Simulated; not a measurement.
# Cu2Cl2: results and run times by method

Cu2Cl2 has 4 atoms, and is taken here with a charge of +1 and with spin multiplicity 2. A run at the PBE0-D4/def2-TZVP level (164 basis functions) took 15 s, on 4 threads of an Arm Neoverse V2.

Neighbour distances: Cu–Cu 2.28 Å, Cu–Cl 2.26 Å. Single points, run with an electronic-structure code. Settings: def2-TZVP (164 functions); unrestricted; no search from other starts. Hardware for each run: 4 threads of an Arm Neoverse V2.

| Method | Energy (hartree) | Wall time | Notes |
| --- | --- | --- | --- |
| PBE-D4 | −4200.43419 | 12 s | started from an earlier run |
| r²SCAN-D4 | −4201.20854 | 24 s | started from an earlier run |
| PBE0-D4 | −4200.49227 | 15 s |  |

No ratio to PBE-D4 is drawn for r²SCAN-D4 or PBE0-D4, because of different settings or a start from an earlier run.

The PBE0-D4 run was launched with `dft run in.yaml --threads 4 --pin off --events-out ev --progress --plain --max-ram 4787MiB`.

Each time is the wall time of a single run on a host shared with other jobs, which makes it rough. The program was a development build of December 2026, and later builds may differ in speed. Results belong to these settings; their convergence is not shown here.
